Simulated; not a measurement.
# Timings for C3H6OZn: PBE, CCSD(T) and more

C3H6OZn (SMILES [ZnH][CH2]C1CO1) has 11 atoms, and is taken here as neutral and with spin multiplicity 1. A run at the CCSD(T)/def2-TZVPP level (272 basis functions) took 4.0 s, on one NVIDIA H100 GPU and 2 threads of an AMD EPYC 7R13 (Zen 3). Every run below took under ten seconds.

Neighbour distances include: Zn–C 1.98 Å, C–O 1.42 to 1.45 Å, C–C 1.46 to 1.49 Å, Zn–H 1.54 Å. Single points, run with an electronic-structure code. Each run used one NVIDIA H100 GPU and 2 threads of an AMD EPYC 7R13 (Zen 3).

| Method | Basis | Energy (hartree) | Correlation energy (hartree) | HOMO–LUMO gap (eV) | Dipole (D) | Wall time | Notes |
| --- | --- | --- | --- | --- | --- | --- | --- |
| PBE-D4 | def2-TZVPP (272 functions) | −1972.06525 | – | 5.14 | 2.11 | 2.3 s | also forces |
| r²SCAN-D4 | def2-TZVPP (272 functions) | −1972.44176 | – | 5.75 | 2.16 | 2.4 s | also forces |
| B3LYP-D4 | def2-TZVPP (272 functions) | −1972.62940 | – | 6.55 | 2.23 | 3.3 s | also forces |
| PBE0-D4 | def2-TZVPP (272 functions) | −1972.09551 | – | 7.02 | – | 1.9 s |  |
| ωB97X-V | def2-TZVPP (272 functions) | −1972.33688 | – | 11.03 | – | 3.4 s |  |
| B2PLYP | def2-TZVPP (272 functions) | −1972.12034 | – | – | – | 2.1 s | 13 frozen orbitals |
| MP2 | def2-QZVPP (508 functions) | −1971.15714 | −1.34656 | – | – | 3.1 s | 13 frozen orbitals |
| CCSD(T) | def2-TZVPP (272 functions) | −1971.04864 | −1.28790 | – | – | 4.0 s | 13 frozen orbitals |

No ratio to PBE-D4/def2-TZVPP is drawn for the higher levels, because of different settings or a GPU on a shared host.

The CCSD(T)/def2-TZVPP run was launched with `dft run in.yaml --threads 2 --pin off --events-out ev --progress --plain --max-ram 22528MiB --backend cuda --devices 0, --max-vram 18GiB`.

Times are wall-clock times, each measured once on a host shared with other jobs, which makes it rough. Other jobs may have used the GPU too. The program was a development build of December 2026, and later builds may differ in speed. Unless noted, its times include a search for a lower state from other starts. The results hold for the settings shown, and need not be converged.
